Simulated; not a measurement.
# CsOsC3N3 at 3 levels of theory: results, times and hardware

The system is a crystal of composition CsOsC3N3. A run at the r²SCAN level (16 atoms, 6×6×6 k mesh) took 1.7 min, on 1 thread of an Intel Xeon 6975P-C (Granite Rapids). Every run below took under five minutes.

Cell: 16 atoms, space group Fm-3m, edges of 7.387 Å, angles of 60°, 17.82 Å³ per atom. Single points with forces and stress, computed with an electronic-structure code. Settings: no spin polarisation. Hardware for each run: 1 thread of an Intel Xeon 6975P-C (Granite Rapids).

| Method | Basis | k mesh | Gap (eV) | Pressure (GPa) | Largest force (eV/Å) | Wall time | Notes |
| --- | --- | --- | --- | --- | --- | --- | --- |
| LDA | PAW, 420 eV | 6×6×6 | 2.35 | −5.7 | 0.172 | 64 s | also bands on a path, DOS, populations and fields on a grid |
| PBE | PAW, 420 eV | 2×2×2 | 2.41 | 0.1 | 0.073 | 2.5 s |  |
| r²SCAN | PAW, 500 eV | 6×6×6 | 2.66 | −2.3 | 0.853 | 1.7 min | also bands on a path, DOS, populations and fields on a grid |

No ratio to PBE is drawn for r²SCAN, since the runs differ in settings.

The r²SCAN run was launched with `dft run input.yaml --threads 1 --pin off --max-ram 2560MiB --backend cpu --events-out ev --progress --plain --runs-dir out`.

Times are wall-clock times, each measured once on a host shared with other jobs, which makes it rough. The program was a development build of December 2026, and later builds may differ in speed. Gaps are read on the k mesh, which can miss the band edges. Results belong to these settings; their convergence is not shown here.
